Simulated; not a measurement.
# C2H7AlBrNS: results and run times by method

C2H7AlBrNS (SMILES C[N](C)[Al]([SH])[Br]) has 13 atoms, and is taken here as neutral and with spin multiplicity 1. A run at the CCSD(T)/def2-TZVPP level (323 basis functions) finished in 9.6 s, on one NVIDIA H100 GPU and 2 threads of an AMD EPYC 7R13 (Zen 3).

Neighbour distances include: Al–Br 2.26 Å, Al–S 2.18 Å, Al–N 1.76 Å, C–N 1.44 Å. Single points, run with an electronic-structure code. Hardware for each run: one NVIDIA H100 GPU and 2 threads of an AMD EPYC 7R13 (Zen 3).

| Method | Basis | Energy (hartree) | Correlation energy (hartree) | HOMO–LUMO gap (eV) | Dipole (D) | Wall time | Notes |
| --- | --- | --- | --- | --- | --- | --- | --- |
| PBE-D4 | def2-TZVPP (323 functions) | −3349.30681 | – | 4.14 | 1.38 | 2.3 s | also forces |
| r²SCAN-D4 | def2-TZVPP (323 functions) | −3350.02900 | – | 4.76 | 1.40 | 2.5 s | also forces |
| PBE0-D4 | def2-TZVPP (323 functions) | −3349.47069 | – | 6.23 | – | 2.0 s |  |
| ωB97M-V | def2-TZVPP (323 functions) | −3349.92568 | – | 10.17 | 1.37 | 5.5 s | also forces |
| ωB97X-V | def2-TZVPP (323 functions) | −3349.79894 | – | 10.57 | – | 3.5 s |  |
| B2PLYP | def2-TZVPP (323 functions) | −3349.42767 | – | – | – | 3.4 s | 22 frozen orbitals |
| MP2 | def2-QZVPP (610 functions) | −3347.88633 | −1.46327 | – | – | 7.0 s | 22 frozen orbitals |
| CCSD(T) | def2-TZVPP (323 functions) | −3347.53462 | −1.18540 | – | – | 9.6 s | 22 frozen orbitals |

No ratio to PBE-D4/def2-TZVPP is drawn for the higher levels, because of different settings or a GPU on a shared host.

The CCSD(T)/def2-TZVPP run was launched with `dft run in.yaml --threads 2 --pin off --events-out ev --progress --plain --max-ram 22528MiB --backend cuda --devices 0, --max-vram 18GiB`.

Each time is the wall time of a single run on a shared host, where other jobs can slow it. Other jobs may have used the GPU too. The program was a development build of December 2026, and later builds may differ in speed. Unless noted, its times include a search for a lower state from other starts. The results hold for the settings shown, and need not be converged.
